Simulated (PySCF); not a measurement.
C7H11LaO2 at 2 levels of theory: results, times and hardware

C7H11LaO2 has 21 atoms, and is taken here as neutral and with spin multiplicity 1. A run at the r²SCAN level (214 basis functions) finished in 35 s in PySCF, on 4 threads of an Arm Neoverse V1, building on an earlier run. Every run below took under a minute.

Neighbour distances include: La–O 2.17 Å, La–C 2.85 to 2.87 Å, C–O 1.38 Å, C–C 1.41 to 1.42 Å. Single points with forces, run with PySCF 2.14.0. Settings: La lcecp-1-SVP with ECP46, C def2-SVP, H def2-SVP, O def2-SVP (214 functions); density fitting; started from an earlier run. Each one ran with 4 threads of an Arm Neoverse V1.

Method  Energy (hartree)  HOMO–LUMO gap (eV)  Dipole (D)  Wall time
r²SCAN  −454.98539        3.81                0.90        35 s
HF      −452.16453        9.34                0.34        11 s

No cost ratio is given, because of a start from an earlier run.

The r²SCAN run was launched with:
    OMP_NUM_THREADS=4 python run.py

Each time is the wall time of a single run on a shared host, where other jobs can slow it. Results belong to these settings; their convergence is not shown here.
